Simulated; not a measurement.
# What PBE and r²SCAN cost for Lu2AuAg

The system is a crystal of composition Lu2AuAg. A relaxation of cell and atoms at the r²SCAN level (4 atoms, 12×12×12 k mesh) took 4.5 min, on 1 thread of an Arm Neoverse V1. Every run below took under five minutes.

Starting cell: 4 atoms, space group Fm-3m, edges of 5.024 Å, angles of 60°, 22.41 Å³ per atom. Relaxations of cell and atoms, computed with an electronic-structure code. Settings: a 12×12×12 k mesh; no spin polarisation. Hardware for each run: 1 thread of an Arm Neoverse V1.

| Method | Basis | Relaxed volume (Å³/atom) | Gap (eV) | Wall time |
| --- | --- | --- | --- | --- |
| PBE | PAW, 420 eV | 22.31 | none | 2.1 min |
| r²SCAN | PAW, 500 eV | 21.72 | none | 4.5 min |

No ratio is drawn from the two times, since the runs differ in settings.

The r²SCAN run was launched with `dft run input.yaml --threads 1 --pin off --max-ram 2560MiB --backend cpu --events-out ev --progress --plain --runs-dir out`.

Each time is the wall time of a single run on a shared host, where other jobs can slow it. The program was a development build of December 2026, and later builds may differ in speed. Results belong to these settings; their convergence is not shown here.
